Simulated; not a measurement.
# How long does HSE06 take for SrZn2As2?

The system is a crystal of composition SrZn2As2. A run at the HSE06 level (5 atoms, 6×6×2 k mesh) took 69 s, on 4 threads of an Arm Neoverse V2. Every run below took under five minutes.

Cell: 5 atoms, space group P-3m1, edges of 4.216, 4.216 and 7.267 Å, angles of 90°, 90° and 120°, 22.37 Å³ per atom. Single points with forces, stress and bands on a path, computed with an electronic-structure code. Settings: no spin polarisation. Hardware for each run: 4 threads of an Arm Neoverse V2.
- PBE (plane waves to 420 eV with PAW; 12×12×4 mesh): 6.7 s; gap 0.33 eV, pressure 1.6 GPa, largest force 0.155 eV/Å
- r²SCAN (plane waves to 500 eV with PAW; 12×12×4 mesh; also fields on a grid): 13 s; gap 0.72 eV, pressure 0.0 GPa, largest force 0.009 eV/Å
- HSE06 (plane waves to 420 eV with PAW; 6×6×2 mesh): 69 s; gap 1.15 eV, pressure 0.9 GPa, largest force 0.118 eV/Å
- PBE0 (plane waves to 420 eV with PAW; 6×6×2 mesh): 71 s; gap 1.75 eV, pressure 0.7 GPa, largest force 0.111 eV/Å

No ratio to PBE is drawn for r²SCAN, HSE06 or PBE0, since the runs differ in settings.

Starting cell: 5 atoms, space group P-3m1, edges of 4.257, 4.257 and 7.309 Å, angles of 90°, 90° and 120°, 22.94 Å³ per atom. Relaxations of cell and atoms, computed with an electronic-structure code. Settings: a 6×6×4 k mesh; no spin polarisation. Each one ran with 4 threads of an AMD EPYC 7R43 (Zen 3).
- LDA (plane waves to 420 eV with PAW): 20 s; relaxed volume 20.99 Å³/atom, gap 0.31 eV
- r²SCAN (plane waves to 500 eV with PAW; also fields on a grid): 31 s; relaxed volume 22.37 Å³/atom, gap 0.72 eV

No cost ratio is given, since the runs differ in settings.

The HSE06 run was launched with `dft run input.yaml --threads 4 --pin off --max-ram 5529MiB --backend cpu --events-out ev --progress --plain --runs-dir out`.

Each time is the wall time of a single run on a shared host, where other jobs can slow it. The times of the program are those of a development build of December 2026. Gaps are read on the k mesh, which can miss the band edges. The results hold for the settings shown, and need not be converged.
